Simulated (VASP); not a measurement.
# The cost of calculations on Cu2S3

The system is a crystal of composition Cu2S3. A run at the r²SCAN level (10 atoms, 6×6×6 k mesh) took 21 min in VASP, with 1 MPI rank on an AMD EPYC (Zen 4).

Cell: 10 atoms, space group Pn-3m, edges of 5.625 Å, angles of 90°, 17.80 Å³ per atom. Single points, run with VASP 6.6.1. Settings: a 6×6×6 k mesh; no spin polarisation.
- PBE (plane waves to 600 eV with PAW (Cu, S); also fields on a grid): 4.5 min with 1 MPI rank on an Intel Xeon; no gap, pressure 0.0 GPa
- r²SCAN (plane waves to 660 eV with PAW (Cu, S)): 21 min with 1 MPI rank on an AMD EPYC (Zen 4); no gap, pressure −1.6 GPa

No cost ratio is given, since the runs differ in hardware and settings. The time of r²SCAN includes a first step with PBE, which took 6.4 min.

Each step of the r²SCAN run was launched with `mpirun -np 1 vasp_std > vasp.out`.

Each time is the wall time of a single run on a host shared with other jobs, which makes it rough. Results belong to these settings; their convergence is not shown here.
